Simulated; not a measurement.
# CH5AlNO: results and run times by method

CH5AlNO has 9 atoms, and is taken here as neutral and with spin multiplicity 2. A run at the CCSD(T)/def2-SVP level (85 basis functions) needed 22 s, on 1 thread of an Arm Neoverse V2.

Neighbour distances include: Al–O 1.71 Å, Al–N 1.77 Å, Al–C 1.92 Å, O–H 0.96 Å. Single points, run with an electronic-structure code. Settings: def2-SVP (85 functions); unrestricted. Hardware for each run: 1 thread of an Arm Neoverse V2.

| Method | Energy (hartree) | Correlation energy (hartree) | Wall time | Notes |
| --- | --- | --- | --- | --- |
| PBE | −413.00046 | – | 3.6 s |  |
| HF | −411.86286 | – | 1.3 s |  |
| B3LYP | −413.37157 | – | 4.5 s |  |
| MP2 | −412.39627 | −0.53341 | 1.4 s | 8 frozen orbitals |
| CCSD(T) | −412.44613 | −0.58327 | 22 s | 8 frozen orbitals |

No ratio to PBE is drawn for B3LYP, MP2 or CCSD(T), since the runs differ in settings. MP2 gives 91 % of the correlation energy of CCSD(T).

The CCSD(T) run was launched with `dft run input.yaml --threads 1 --pin off --max-ram 3480MiB --events-out events.jsonl --progress --plain --runs-dir runs`.

Times are wall-clock times, each measured once on a shared host, where other jobs can slow it. The times of the program are those of a development build of December 2026. Unless noted, its times include a search for a lower state from other starts. The results hold for the settings shown, and need not be converged.
